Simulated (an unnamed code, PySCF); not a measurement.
# The cost of calculations on C4H6ClFSi

C4H6ClFSi (SMILES CC#C[Si](C)(F)Cl) has 13 atoms, and is taken here as neutral and with spin multiplicity 1. A run at the CCSD(T)/def2-SVP level (136 basis functions) needed 16 s in the unnamed code, on 4 threads of an Intel Xeon Platinum 8175M (Skylake).

Neighbour distances include: Si–Cl 2.06 Å, Si–F 1.62 Å, Si–C 1.81 to 1.85 Å, C–C 1.22 to 1.45 Å. Single points, computed with the unnamed code. Each run used 4 threads of an Intel Xeon Platinum 8175M (Skylake).
- MP2 (def2-TZVPP, 323 functions; 15 frozen orbitals): 8.4 s; energy −1004.27170 hartree, correlation energy −1.19891 hartree
- CCSD(T) (def2-SVP, 136 functions; 15 frozen orbitals): 16 s; energy −1003.52877 hartree, correlation energy −1.02509 hartree

No cost ratio is given, since the runs differ in settings.

Another geometry was used too. Neighbour distances include: Si–Cl 2.02 Å, Si–F 1.62 Å, Si–C 1.84 to 1.89 Å, C–C 1.21 to 1.44 Å. NMR calculation with field gradients, run with PySCF 2.14.0 (with in-house routines). Settings: pcSseg-1 (163 functions); density fitting; PBE0. Result: mean C shielding 135.1 ppm, mean H shielding 30.41 ppm, HOMO–LUMO gap 7.94 eV.

Neighbour distances include: Si–Cl 2.02 Å, Si–F 1.62 Å, Si–C 1.84 to 1.89 Å, C–C 1.21 to 1.44 Å. Single point, computed with the unnamed code. Settings: def2-SVP (136 functions); no search from other starts. r²SCAN-D4 took 1.8 s on 4 threads of an Intel Xeon Platinum 8175M (Skylake). Result: energy −1005.03757 hartree.

The CCSD(T)/def2-SVP run was launched with `dft run input.yaml --threads 4 --pin off --max-ram 7830MiB --events-out events.jsonl --progress --plain --runs-dir runs`.

Times are wall-clock times, each measured once on a host shared with other jobs, which makes it rough. The unnamed code was a development build of December 2026, and later builds may differ in speed. Unless noted, its times include a search for a lower state from other starts. The results hold for the settings shown, and need not be converged.
